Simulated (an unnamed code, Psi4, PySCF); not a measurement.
# C16H11NS: results and run times by method

C16H11NS (SMILES c1ccc2c(c1)sc1ccc(-n3cccc3)cc12) has 29 atoms, and is taken here as neutral and with spin multiplicity 1. A run at the MP2/3-21G level (188 basis functions) needed 66 s in PySCF, on 8 threads of an Intel Xeon 6975P-C (Granite Rapids).

Neighbour distances: C–S 1.75 Å, C–N 1.37 to 1.40 Å, C–C 1.36 to 1.44 Å, C–H 1.07 to 1.08 Å. Single points with forces, computed with PySCF 2.14.0.

| Method | Basis | Energy (hartree) | Correlation energy (hartree) | HOMO–LUMO gap (eV) | Dipole (D) | Wall time | Hardware | Notes |
| --- | --- | --- | --- | --- | --- | --- | --- | --- |
| PBE | def2-SVP (311 functions) | −1067.66753 | – | 3.09 | 0.89 | 79 s | 8 threads, Arm Neoverse N1 | density fitting with def2-universal-jkfit |
| r²SCAN | def2-SVP (311 functions) | −1068.26594 | – | 3.33 | 0.86 | 68 s | 8 threads, AMD EPYC 7R13 (Zen 3) | density fitting with def2-universal-jkfit |
| HF | def2-SVP (311 functions) | −1063.65828 | – | 9.82 | 0.90 | 53 s | 8 threads, Intel Xeon 6975P-C (Granite Rapids) |  |
| B3LYP | 6-31G* (278 functions) | −1069.25341 | – | 4.48 | 0.84 | 48 s | 8 threads, Arm Neoverse V2 | density fitting with def2-universal-jkfit |
| PBE0 | def2-SVP (311 functions) | −1067.76262 | – | 4.75 | 0.91 | 1.8 min | 8 threads, Intel Xeon 6975P-C (Granite Rapids) |  |
| MP2 | 3-21G (188 functions) | −1060.12989 | −1.54695 | – | – | 66 s | 8 threads, Intel Xeon 6975P-C (Granite Rapids) | 22 frozen orbitals |

With matching settings and hardware, PBE0/def2-SVP took about 2.0 times as long as HF/def2-SVP. No ratio to HF/def2-SVP is drawn for B3LYP/6-31G* or MP2/3-21G, since the runs differ in hardware or settings.

The geometry is the same as above. Single points, computed with Psi4 1.11. Hardware for each run: 1 thread of an Intel Xeon 6975P-C (Granite Rapids).

| Method | Basis | Energy (hartree) | Correlation energy (hartree) | HOMO–LUMO gap (eV) | Dipole (D) | Notes |
| --- | --- | --- | --- | --- | --- | --- |
| BP86 | def2-SVP (311 functions) | −1068.70756 | – | 3.09 | 0.88 | density fitting |
| r²SCAN | 3-21G (188 functions) | −1063.18358 | – | 3.50 | 0.90 | also forces |
| HF | def2-SVP (311 functions) | −1063.65780 | – | 9.82 | 0.90 | density fitting |
| PBE0 | def2-SVP (311 functions) | −1067.76268 | – | 4.75 | 0.91 | density fitting |
| MP2 | 3-21G (188 functions) | −1060.12976 | −1.54682 | – | – | 22 frozen orbitals; density fitting for correlation |

No ratio to BP86/def2-SVP is drawn for r²SCAN/3-21G, PBE0/def2-SVP or MP2/3-21G, since the runs differ in settings.

The geometry is the same as above. Single points, run with the unnamed code.

| Method | Basis | Energy (hartree) | Correlation energy (hartree) | HOMO–LUMO gap (eV) | Dipole (D) | Hardware | Notes |
| --- | --- | --- | --- | --- | --- | --- | --- |
| r²SCAN-D4 | def2-SVP (311 functions) | −1068.27814 | – | 3.34 | – | 8 threads, Intel Xeon Platinum 8259CL (Cascade Lake) | no search from other starts |
| HF | def2-SVP (311 functions) | −1063.65828 | – | 9.82 | 0.90 | 8 threads, Arm Neoverse V1 | also forces |
| PBE0 | def2-SVP (311 functions) | −1067.76262 | – | 4.74 | 0.91 | 8 threads, Arm Neoverse V1 | also forces |
| MP2 | 3-21G (188 functions) | −1060.12989 | −1.54695 | – | – | 8 threads, Arm Neoverse V1 | 22 frozen orbitals; also forces |

The MP2/3-21G (PySCF) run was launched with `OMP_NUM_THREADS=8 python run.py`.

Times are wall-clock times, each measured once on a host shared with other jobs, which makes it rough. The unnamed code was a development build of December 2026. The results hold for the settings shown, and need not be converged.
